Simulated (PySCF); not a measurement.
# What KT3 and PBE0 cost for C12H9O4P

C12H9O4P (SMILES O=P(c1ccco1)(c1ccco1)c1ccco1) has 26 atoms, and is taken here as neutral and with spin multiplicity 1. An NMR calculation at the PBE0/pcSseg-2 level (745 basis functions) finished in 96 s in PySCF, on 4 threads of an Arm Neoverse N1. Every run below took under five minutes.

Neighbour distances include: P–O 1.49 Å, C–P 1.80 to 1.81 Å, C–O 1.34 to 1.36 Å, C–C 1.36 to 1.43 Å. NMR calculations, computed with PySCF 2.14.0 (with in-house routines). Settings: pcSseg-2 (745 functions); density fitting. Each run used 4 threads of an Arm Neoverse N1.

| Method | Mean C shielding (ppm) | Mean H shielding (ppm) | HOMO–LUMO gap (eV) | Wall time |
| --- | --- | --- | --- | --- |
| KT3 | 52.5 | 24.17 | 3.95 | 49 s |
| PBE0 | 43.7 | 23.91 | 5.81 | 96 s |

No ratio is drawn from the two times, since the runs differ in settings.

Each time is the wall time of a single run on a host shared with other jobs, which makes it rough. The results hold for the settings shown, and need not be converged.
